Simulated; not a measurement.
The cost of calculations on C2H4FNOSi

C2H4FNOSi has 10 atoms, and is taken here as neutral and with spin multiplicity 1. A run at the CCSD(T)/def2-TZVPP level (253 basis functions) took 4.3 min, on 4 threads of an Arm Neoverse V1.

Neighbour distances include: Si–N 1.79 Å, Si–C 1.92 to 2.24 Å, C–F 1.38 Å, C–O 1.37 Å. Single points, run with an electronic-structure code. Each run used 4 threads of an Arm Neoverse V1.

Method     Basis                       Energy (hartree)  Correlation energy (hartree)  HOMO–LUMO gap (eV)  Dipole (D)  Wall time  Notes
PBE-D4     def2-TZVPP (253 functions)  −597.55078        –                             3.85                1.32        3.2 s      also forces
r²SCAN-D4  def2-TZVPP (253 functions)  −597.84672        –                             4.32                1.30        7.0 s      also forces
PBE0-D4    def2-TZVPP (253 functions)  −597.57966        –                             6.45                –           4.9 s
ωB97M-V    def2-TZVPP (253 functions)  −597.91587        –                             11.05               1.20        16 s       also forces
ωB97X-V    def2-TZVPP (253 functions)  −597.88196        –                             11.25               –           11 s
B2PLYP     def2-TZVPP (253 functions)  −597.69376        –                             –                   –           8.5 s      10 frozen orbitals
MP2        def2-QZVPP (475 functions)  −597.06237        −1.19625                      –                   –           38 s       10 frozen orbitals
CCSD(T)    def2-TZVPP (253 functions)  −597.02712        −1.18354                      –                   –           4.3 min    10 frozen orbitals

With matching settings and hardware, r²SCAN-D4/def2-TZVPP took about 2.2 times as long as PBE-D4/def2-TZVPP, and ωB97M-V/def2-TZVPP about 5.0 times. No ratio to PBE-D4/def2-TZVPP is drawn for the other higher levels, since the runs differ in settings.

The CCSD(T)/def2-TZVPP run was launched with:
    dft run in.yaml --threads 4 --pin off --events-out ev --progress --plain --max-ram 10444MiB

Times are wall-clock times, each measured once on a host shared with other jobs, which makes it rough. The program was a development build of December 2026, and later builds may differ in speed. Unless noted, its times include a search for a lower state from other starts. Results belong to these settings; their convergence is not shown here.
